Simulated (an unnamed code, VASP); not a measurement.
La8Ga8O23: PBEsol and HSE06

The system is a supercell of composition La8Ga8O23 with a charge of +2 per cell. A run at the HSE06 level (39 atoms, 1×1×1 shifted k mesh) finished in 10 s in the unnamed code, on one NVIDIA GB200 GPU and 8 threads of an Arm Neoverse V2.

Cell: 39 atoms, edges of 7.729 Å, angles of 90°, 11.84 Å³ per atom. Single point with forces, populations and analysis of states, run with the unnamed code. Settings: plane waves to 420 eV with PAW; a 1×1×1 shifted k mesh; no spin polarisation; symmetry off. HSE06 took 10 s on one NVIDIA GB200 GPU and 8 threads of an Arm Neoverse V2. Result: gap 4.59 eV, largest force 0.199 eV/Å.

The cell is the same as above. Single point with forces and stress, computed with VASP 6.6.1. Settings: plane waves to 520 eV with PAW (Ga_d, La, O); a 1×1×1 shifted k mesh; no spin polarisation; symmetry off; PBEsol. Result: largest force 0.099 eV/Å.

The HSE06 run was launched with:
    dft run in.yaml --threads 8 --pin off --max-ram 118750MiB --runs-dir r --events-out ev --progress --plain --backend cuda --devices 0, --max-vram 170GiB

Times are wall-clock times, each measured once on a shared host, where other jobs can slow it. Other jobs may have used the GPU too. The unnamed code was a development build of December 2026, and later builds may differ in speed. Gaps lie between the cell's highest filled and lowest empty level on the k mesh. The 1×1×1 mesh is coarse, and a denser one would cost more. The results hold for the settings shown, and need not be converged.
